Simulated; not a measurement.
The cost of calculations on BSiH3OF

BSiH3OF has 7 atoms, and is taken here with a charge of −1 and with spin multiplicity 1. A run at the B3LYP-D4/def2-TZVPPD level (216 basis functions) took 7.0 s, on 2 threads of an Arm Neoverse V2. Every run below took under a minute.

Neighbour distances: B–Si 2.04 Å, B–F 1.30 Å, Si–H 1.50 to 1.52 Å. No bond of normal length joins O and BSiH3F, which come within 2.06 Å. Single points, run with an electronic-structure code. Settings: def2-TZVPPD (216 functions). Hardware for each run: 2 threads of an Arm Neoverse V2.

Method     Energy (hartree)  HOMO–LUMO gap (eV)  Wall time
PBE-D4     −490.76403        –                   9.5 s
r²SCAN-D4  −490.98696        –                   17 s
B3LYP-D4   −491.14876        –                   7.0 s
PBE0-D4    −490.76098        1.48                7.5 s
ωB97M-V    −490.99984        –                   38 s

At the same numerical settings on the same kind of machine, r²SCAN-D4 took about 1.8 times as long as PBE-D4, and ωB97M-V about 4.0 times.

The B3LYP-D4 run was launched with:
    dft run in.yaml --threads 2 --pin off --events-out ev --progress --plain --max-ram 4352MiB

Each time is the wall time of a single run on a shared host, where other jobs can slow it. The program was a development build of December 2026, and later builds may differ in speed. Unless noted, its times include a search for a lower state from other starts. The results hold for the settings shown, and need not be converged.
